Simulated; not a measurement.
# B2Si2H8: results and run times by method

B2Si2H8 (SMILES B[Si+]([BH3-])[SiH3]) has 12 atoms, and is taken here as neutral and with spin multiplicity 1. A run at the r²SCAN-D4/def2-SVP level (104 basis functions) needed 0.92 s, on 2 threads of an Intel Xeon 6975P-C (Granite Rapids). Every run below took under ten seconds.

Neighbour distances: Si–Si 2.35 Å, B–Si 1.92 to 2.00 Å, Si–H 1.47 Å, B–H 1.17 to 1.20 Å. Single points, run with an electronic-structure code. Each one ran with 2 threads of an Intel Xeon 6975P-C (Granite Rapids).
- r²SCAN-D4 (def2-SVP, 104 functions; no search from other starts): 0.92 s; energy −633.06613 hartree, HOMO–LUMO gap 3.00 eV
- HF (STO-3G, 36 functions): 0.12 s; energy −624.53414 hartree

No cost ratio is given, since the runs differ in settings.

The r²SCAN-D4/def2-SVP run was launched with `dft run input.yaml --threads 2 --pin off --max-ram 4350MiB --events-out events.jsonl --progress --plain --runs-dir runs`.

Each time is the wall time of a single run on a shared host, where other jobs can slow it. The times of the program are those of a development build of December 2026. Unless noted, its times include a search for a lower state from other starts. The results hold for the settings shown, and need not be converged.
